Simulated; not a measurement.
# Timings for C2H2F5: PBE, B3LYP and more

C2H2F5 (SMILES FCF.F[C+](F)F) has 9 atoms, and is taken here with a charge of +1 and with spin multiplicity 1. A run at the B3LYP-D3(BJ)/def2-TZVP level (229 basis functions) needed 14 s, on 1 thread of an Intel Xeon at 2.7 GHz. Every run below took under a minute.

Neighbour distances: C–F 1.25 to 1.46 Å, C–H 1.10 Å. No bond of normal length joins CF3 and CH2F2, which come within 1.83 Å. Single points, run with an electronic-structure code. Settings: def2-TZVP (229 functions). Each run used 1 thread of an Intel Xeon at 2.7 GHz.

| Method | Energy (hartree) | Wall time |
| --- | --- | --- |
| PBE-D4 | −575.95464 | 5.7 s |
| B3LYP-D3(BJ) | −576.50989 | 14 s |
| revPBE0-D4 | −576.23226 | 12 s |
| r²SCAN0-D3(BJ)-ATM | −576.18351 | 19 s |

With matching settings and hardware, B3LYP-D3(BJ) took about 2.4 times as long as PBE-D4. No ratio to PBE-D4 is drawn for revPBE0-D4 or r²SCAN0-D3(BJ)-ATM, because of possibly different loads on the hosts.

The B3LYP-D3(BJ) run was launched with `dft run molecule.yaml --threads 1 --pin off --max-ram 2610MiB --events-out events.jsonl --progress --plain --runs-dir runs`.

Each time is the wall time of a single run on a host shared with other jobs, which makes it rough. The program was a development build of December 2026, and later builds may differ in speed. Unless noted, its times include a search for a lower state from other starts. Results belong to these settings; their convergence is not shown here.
